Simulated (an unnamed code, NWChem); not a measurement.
# Timings for AlNH2BrCl: BP86, PBE0 and more

AlNH2BrCl (SMILES [NH2][Al]([Cl])[Br]) has 6 atoms, and is taken here as neutral and with spin multiplicity 1. A run at the PBE0/def2-SVP level (92 basis functions) needed 29 s in NWChem, on 1 thread of an Intel Xeon Platinum 8259CL (Cascade Lake).

Neighbour distances: Al–Br 2.24 Å, Al–Cl 2.08 Å, Al–N 1.75 Å, N–H 1.01 Å. Single points with forces, run with NWChem 7.3.0.

| Method | Basis | Energy (hartree) | HOMO–LUMO gap (eV) | Dipole (D) | Wall time | Hardware |
| --- | --- | --- | --- | --- | --- | --- |
| BP86 | 6-31G* (86 functions) | −3332.90130 | – | 2.79 | 34 s | 1 thread, Intel Xeon 6975P-C (Granite Rapids) |
| HF | 3-21G (61 functions) | −3313.42933 | – | – | 5.4 s | 1 thread, Intel Xeon 6975P-C (Granite Rapids) |
| B3LYP | 6-31G* (86 functions) | −3332.63059 | – | 2.74 | 31 s | 1 thread, Intel Xeon 6975P-C (Granite Rapids) |
| PBE0 | def2-SVP (92 functions) | −3331.72183 | 7.38 | 2.53 | 29 s | 1 thread, Intel Xeon Platinum 8259CL (Cascade Lake) |

At the same numerical settings on the same kind of machine, B3LYP/6-31G* took about 0.90 times as long as BP86/6-31G*. A ratio under one can come from fewer iterations or a quieter host. No ratio to BP86/6-31G* is drawn for PBE0/def2-SVP, since the runs differ in hardware and settings.

Neighbour distances at the start: Al–Br 2.26 Å, Al–Cl 2.11 Å, Al–N 1.77 Å, N–H 1.02 Å. Geometry optimisations, run with the unnamed code. Settings: def2-TZVP (165 functions).

| Method | Energy (hartree) | Dipole (D) |
| --- | --- | --- |
| r²SCAN-D4 | −3332.87619 | 2.32 |
| HF | −3329.69181 | 2.39 |

The PBE0/def2-SVP run was launched with `nwchem test.nw > test.out`.

Each time is the wall time of a single run on a host shared with other jobs, which makes it rough. The unnamed code was a development build of December 2026. The results hold for the settings shown, and need not be converged.
